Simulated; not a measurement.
# What BLYP and revPBE0 cost for C3H9GaO3

C3H9GaO3 has 16 atoms, and is taken here with a charge of −1 and with spin multiplicity 2. A run at the revPBE0-D3(BJ)/aug-cc-pVDZ level (255 basis functions) needed 6.2 min, on 2 threads of an AMD EPYC 7R13 (Zen 3). Every run below took under ten minutes.

Neighbour distances: Ga–O 1.77 Å, C–O 1.41 Å, C–H 1.10 Å. Single points with forces, computed with an electronic-structure code. Hardware for each run: 2 threads of an AMD EPYC 7R13 (Zen 3).

| Method | Basis | Energy (hartree) | Wall time | Notes |
| --- | --- | --- | --- | --- |
| BLYP-D4 | cc-pVDZ (156 functions) | −2270.20375 | 12 s | restricted open-shell |
| revPBE0-D3(BJ) | aug-cc-pVDZ (255 functions) | −2270.01392 | 6.2 min | unrestricted |

No cost ratio is given, since the runs differ in settings.

The revPBE0-D3(BJ)/aug-cc-pVDZ run was launched with `dft run in.yaml --threads 2 --pin off --events-out ev --progress --plain --max-ram 32768MiB --backend cpu`.

Each time is the wall time of a single run on a host shared with other jobs, which makes it rough. The times of the program are those of a development build of December 2026. Unless noted, its times include a search for a lower state from other starts. The results hold for the settings shown, and need not be converged.
